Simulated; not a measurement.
# How long does r²SCAN take for BSiPH3?

BSiPH3 (SMILES B[SiH]=[P]) has 6 atoms, and is taken here as neutral and with spin multiplicity 2. A run at the r²SCAN-D4/def2-SVP level (65 basis functions) needed 5.7 s, on 1 thread of an Intel Xeon at 2.5 GHz (Skylake/Cascade Lake). Every run below took under ten seconds.

Neighbour distances: Si–P 2.09 Å, B–Si 1.93 Å, Si–H 1.48 Å, B–H 1.17 Å. Single points, run with an electronic-structure code. Settings: unrestricted. Hardware for each run: 1 thread of an Intel Xeon at 2.5 GHz (Skylake/Cascade Lake).
- r²SCAN-D4 (def2-SVP, 65 functions; no search from other starts): 5.7 s; energy −657.11168 hartree
- HF (STO-3G, 26 functions): 1.7 s; energy −648.55954 hartree

No cost ratio is given, since the runs differ in settings. ⟨S²⟩ of the unrestricted determinant reaches 1.55, against 0.75 for a pure spin state.

The r²SCAN-D4/def2-SVP run was launched with `dft run input.yaml --threads 1 --pin off --max-ram 2610MiB --events-out events.jsonl --progress --plain --runs-dir runs`.

Each time is the wall time of a single run on a host shared with other jobs, which makes it rough. The program was a development build of December 2026, and later builds may differ in speed. Unless noted, its times include a search for a lower state from other starts. The results hold for the settings shown, and need not be converged.
